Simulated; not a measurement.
# Hf4C: results and run times by method

The system is a crystal of composition Hf4C. A run at the r²SCAN level (5 atoms, 12×12×12 k mesh) took 1.7 min, on 1 thread of an Intel Xeon Platinum 8488C (Sapphire Rapids). Every run below took under five minutes.

Cell: 5 atoms, space group R-3m, edges of 10.597 Å, angles of 17.7°, 19.15 Å³ per atom. Single points with forces and stress, run with an electronic-structure code. Settings: a 12×12×12 k mesh; no spin polarisation. Each one ran with 1 thread of an Intel Xeon Platinum 8488C (Sapphire Rapids).

| Method | Basis | Gap (eV) | Pressure (GPa) | Largest force (eV/Å) | Wall time | Notes |
| --- | --- | --- | --- | --- | --- | --- |
| PBE | PAW, 420 eV | none | 0.0 | 0.002 | 2.9 min | also bands on a path, DOS, Bader charges, populations and fields on a grid |
| r²SCAN | PAW, 500 eV | none | −1.3 | 0.143 | 1.7 min |  |

No ratio is drawn from the two times, since the runs differ in settings.

The r²SCAN run was launched with `dft run input.yaml --threads 1 --pin off --max-ram 2560MiB --backend cpu --events-out ev --progress --plain --runs-dir out`.

Times are wall-clock times, each measured once on a shared host, where other jobs can slow it. The program was a development build of December 2026, and later builds may differ in speed. The results hold for the settings shown, and need not be converged.
